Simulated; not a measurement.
# How long does HSE06 take for Ag3Cu5O4?

The system is a periodic cell of composition Ag3Cu5O4. A run at the HSE06 level (48 atoms, 1×1×1 shifted k mesh) needed 39 s, on one NVIDIA H100 GPU and 2 threads of an AMD EPYC 7R13 (Zen 3).

Cell: 48 atoms, space group P1, edges of 8.799 Å, angles of 90°, 14.19 Å³ per atom. Single point with forces, populations and analysis of states, run with an electronic-structure code. Settings: plane waves to 420 eV with PAW; a 1×1×1 shifted k mesh; no spin polarisation; symmetry off. HSE06 took 39 s on one NVIDIA H100 GPU and 2 threads of an AMD EPYC 7R13 (Zen 3). Result: gap 2.10 eV, largest force 0.097 eV/Å.

At one k point in this cell, the results of HSE06 may be off.

Starting cell: 48 atoms, space group P1, edges of 8.813 Å, angles of 90°, 14.26 Å³ per atom. Relaxation of the atoms and part of the cell, computed with an electronic-structure code. Further output: populations. Settings: plane waves to 420 eV with PAW; a 1×1×1 shifted k mesh; no spin polarisation; symmetry off. PBEsol took 18 s on one NVIDIA H100 GPU and 2 threads of an AMD EPYC 7R13 (Zen 3). Result: relaxed volume 14.19 Å³/atom, gap 0.74 eV.

The HSE06 run was launched with `dft run in.yaml --threads 2 --pin off --max-ram 20900MiB --runs-dir r --events-out ev --progress --plain --backend cuda --devices 0, --max-vram 18GiB`.

Times are wall-clock times, each measured once on a shared host, where other jobs can slow it. Other jobs may have used the GPU too. The times of the program are those of a development build of December 2026. Gaps are read on the k mesh, which can miss the band edges. The 1×1×1 mesh is coarse, and a denser one would cost more. The results hold for the settings shown, and need not be converged.
